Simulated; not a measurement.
What PBE and r²SCAN cost for PtNiSi2

The system is a crystal of composition PtNiSi2. A run at the r²SCAN level (8 atoms, 12×8×6 k mesh) took 2.5 min, on 4 threads of an Intel Xeon at 2.7 GHz. Every run below took under five minutes.

Cell: 8 atoms, space group Pmn2_1, edges of 3.513, 5.405 and 5.852 Å, angles of 90°, 13.89 Å³ per atom. Single points with forces and stress, computed with an electronic-structure code. Settings: no spin polarisation. Each one ran with 4 threads of an Intel Xeon at 2.7 GHz.

Method  Basis        k mesh  Gap (eV)  Pressure (GPa)  Largest force (eV/Å)  Wall time  Notes
PBE     PAW, 420 eV  6×4×4   none      0.0             0.018                 4.4 s
r²SCAN  PAW, 500 eV  12×8×6  none      −4.3            0.154                 2.5 min    also bands on a path, DOS, Bader charges, populations and fields on a grid

No cost ratio is given, since the runs differ in settings.

The r²SCAN run was launched with:
    dft run input.yaml --threads 4 --pin off --max-ram 8192MiB --backend cpu --events-out ev --progress --plain --runs-dir out

Each time is the wall time of a single run on a shared host, where other jobs can slow it. The program was a development build of December 2026, and later builds may differ in speed. Results belong to these settings; their convergence is not shown here.
